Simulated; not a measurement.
# Ge2HClF: results and run times by method

Ge2HClF (SMILES [F][GeH]=[Ge][Cl]) has 5 atoms, and is taken here as neutral and with spin multiplicity 2. A run at the r²SCAN-D4/def2-SVP level (101 basis functions) took 5.4 s, on 2 threads of an AMD EPYC 7R43 (Zen 3).

Neighbour distances: Ge–Ge 2.63 Å, Ge–Cl 2.12 Å, Ge–F 1.83 Å, Ge–H 1.78 Å. Single points, computed with an electronic-structure code. Settings: unrestricted. Each one ran with 2 threads of an AMD EPYC 7R43 (Zen 3).
- r²SCAN-D4 (def2-SVP, 101 functions; no search from other starts): 5.4 s; energy −4713.84968 hartree
- HF (STO-3G, 51 functions): 2.8 s; energy −4656.63578 hartree

No ratio is drawn from the two times, since the runs differ in settings.

The r²SCAN-D4/def2-SVP run was launched with `dft run input.yaml --threads 2 --pin off --max-ram 4350MiB --events-out events.jsonl --progress --plain --runs-dir runs`.

Each time is the wall time of a single run on a shared host, where other jobs can slow it. The program was a development build of December 2026, and later builds may differ in speed. Unless noted, its times include a search for a lower state from other starts. The results hold for the settings shown, and need not be converged.
